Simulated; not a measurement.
# CHFSi2 at 2 levels of theory: results, times and hardware

CHFSi2 (SMILES [CH]=[Si]=[Si-]F) has 5 atoms, and is taken here with a charge of −1 and with spin multiplicity 2. A run at the r²SCAN-D4/def2-SVPD level (99 basis functions) took 1.8 s, on 2 threads of an Intel Xeon 6975P-C (Granite Rapids). Every run below took under ten seconds.

Neighbour distances: Si–Si 2.20 Å, Si–F 1.88 Å, Si–C 1.72 Å, C–H 1.10 Å. Single points, computed with an electronic-structure code. Settings: unrestricted. Each one ran with 2 threads of an Intel Xeon 6975P-C (Granite Rapids).
- r²SCAN-D4 (def2-SVPD, 99 functions; no search from other starts): 1.8 s; energy −717.07707 hartree
- HF (STO-3G, 29 functions): 0.44 s; energy −706.86164 hartree

No ratio is drawn from the two times, since the runs differ in settings. ⟨S²⟩ of the unrestricted determinant reaches 2.02, against 0.75 for a pure spin state.

The r²SCAN-D4/def2-SVPD run was launched with `dft run input.yaml --threads 2 --pin off --max-ram 4350MiB --events-out events.jsonl --progress --plain --runs-dir runs`.

Times are wall-clock times, each measured once on a shared host, where other jobs can slow it. The times of the program are those of a development build of December 2026. Unless noted, its times include a search for a lower state from other starts. The results hold for the settings shown, and need not be converged.
